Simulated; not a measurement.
# CdSi15O32 at 2 levels of theory: results, times and hardware

The system is a supercell of composition CdSi15O32 with a charge of −1 per cell. A run at the HSE06 level (48 atoms, 1×1×1 shifted k mesh) needed 16 s, on one NVIDIA H100 GPU and 4 threads of an AMD EPYC 7R13 (Zen 3).

Cell: 48 atoms, edges of 8.389, 8.389 and 5.357 Å, angles of 90°, 7.85 Å³ per atom. Single points with forces, populations and analysis of states, computed with an electronic-structure code. Settings: a 1×1×1 shifted k mesh; spin-polarised; symmetry off. Each one ran with one NVIDIA H100 GPU and 4 threads of an AMD EPYC 7R13 (Zen 3).
- r²SCAN (plane waves to 500 eV with PAW): 7.1 s; gap 0.63 eV, largest force 0.269 eV/Å, net moment 1.00 μB
- HSE06 (plane waves to 420 eV with PAW): 16 s; gap 1.69 eV, largest force 0.317 eV/Å, net moment 1.00 μB

No ratio is drawn from the two times, since the runs differ in settings. At one k point in this cell, the results of HSE06 may be off.

The HSE06 run was launched with `dft run in.yaml --threads 4 --pin off --max-ram 42750MiB --runs-dir r --events-out ev --progress --plain --backend cuda --devices 0, --max-vram 37GiB`.

Times are wall-clock times, each measured once on a host shared with other jobs, which makes it rough. Other jobs may have used the GPU too. The program was a development build of December 2026, and later builds may differ in speed. With spin, its times can include a search for a lower state. Gaps lie between the cell's highest filled and lowest empty level on the k mesh. The 1×1×1 mesh is coarse, and a denser one would cost more. Results belong to these settings; their convergence is not shown here.
